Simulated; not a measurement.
# Fe2Co: results and run times by method

Fe2Co has 3 atoms, and is taken here as neutral and with spin multiplicity 4, which need not be its ground state. A run at the PBE0-D4/def2-TZVP level (135 basis functions) took 28 s, on 4 threads of an Arm Neoverse V2, building on an earlier run.

Neighbour distances: Fe–Co 2.48 to 2.58 Å, Fe–Fe 2.44 Å. Single points, computed with an electronic-structure code. Settings: def2-TZVP (135 functions); unrestricted; no search from other starts; started from an earlier run. Hardware for each run: 4 threads of an Arm Neoverse V2.

| Method | Energy (hartree) | Wall time |
| --- | --- | --- |
| PBE-D4 | −3909.45558 | 34 s |
| r²SCAN-D4 | −3910.08430 | 2.0 min |
| BHLYP-D4 | −3909.97723 | 70 s |
| PBE0-D4 | −3909.43826 | 28 s |
| r²SCAN0-D4 | −3909.94269 | 2.1 min |

No ratio to PBE-D4 is drawn for the higher levels, because of a start from an earlier run. ⟨S²⟩ of the unrestricted determinant reaches 7.18, against 3.75 for a pure spin state.

The PBE0-D4 run was launched with `dft run in.yaml --threads 4 --pin off --events-out ev --progress --plain --max-ram 3916MiB`.

Times are wall-clock times, each measured once on a shared host, where other jobs can slow it. The times of the program are those of a development build of December 2026. Results belong to these settings; their convergence is not shown here.
